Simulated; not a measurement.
The cost of calculations on C3H7FOSi

C3H7FOSi (SMILES FC1([SiH3])COC1) has 13 atoms, and is taken here as neutral and with spin multiplicity 1. A run at the CCSD(T)/def2-TZVPP level (295 basis functions) finished in 6.5 s, on one NVIDIA H100 GPU and 2 threads of an AMD EPYC 7R13 (Zen 3). Every run below took under ten seconds.

Neighbour distances include: Si–C 1.90 Å, C–F 1.39 Å, C–O 1.43 Å, C–C 1.53 Å. Single points, computed with an electronic-structure code. Hardware for each run: one NVIDIA H100 GPU and 2 threads of an AMD EPYC 7R13 (Zen 3).

Method     Basis                       Energy (hartree)  Correlation energy (hartree)  HOMO–LUMO gap (eV)  Dipole (D)  Wall time  Notes
PBE-D4     def2-TZVPP (295 functions)  −582.68504        –                             5.48                0.73        2.6 s      also forces
r²SCAN-D4  def2-TZVPP (295 functions)  −582.98352        –                             6.19                0.79        3.3 s      also forces
B3LYP-D4   def2-TZVPP (295 functions)  −583.20084        –                             7.45                0.89        3.5 s      also forces
PBE0-D4    def2-TZVPP (295 functions)  −582.72760        –                             7.90                –           3.2 s
ωB97X-V    def2-TZVPP (295 functions)  −583.02750        –                             12.30               –           3.5 s
B2PLYP     def2-TZVPP (295 functions)  −582.82465        –                             –                   –           3.5 s      10 frozen orbitals
MP2        def2-QZVPP (565 functions)  −582.19199        −1.18779                      –                   –           4.9 s      10 frozen orbitals
CCSD(T)    def2-TZVPP (295 functions)  −582.17569        −1.19341                      –                   –           6.5 s      10 frozen orbitals

No ratio to PBE-D4/def2-TZVPP is drawn for the higher levels, because of different settings or a GPU on a shared host.

The CCSD(T)/def2-TZVPP run was launched with:
    dft run in.yaml --threads 2 --pin off --events-out ev --progress --plain --max-ram 22528MiB --backend cuda --devices 0, --max-vram 18GiB

Times are wall-clock times, each measured once on a host shared with other jobs, which makes it rough. Other jobs may have used the GPU too. The program was a development build of December 2026, and later builds may differ in speed. Unless noted, its times include a search for a lower state from other starts. Results belong to these settings; their convergence is not shown here.
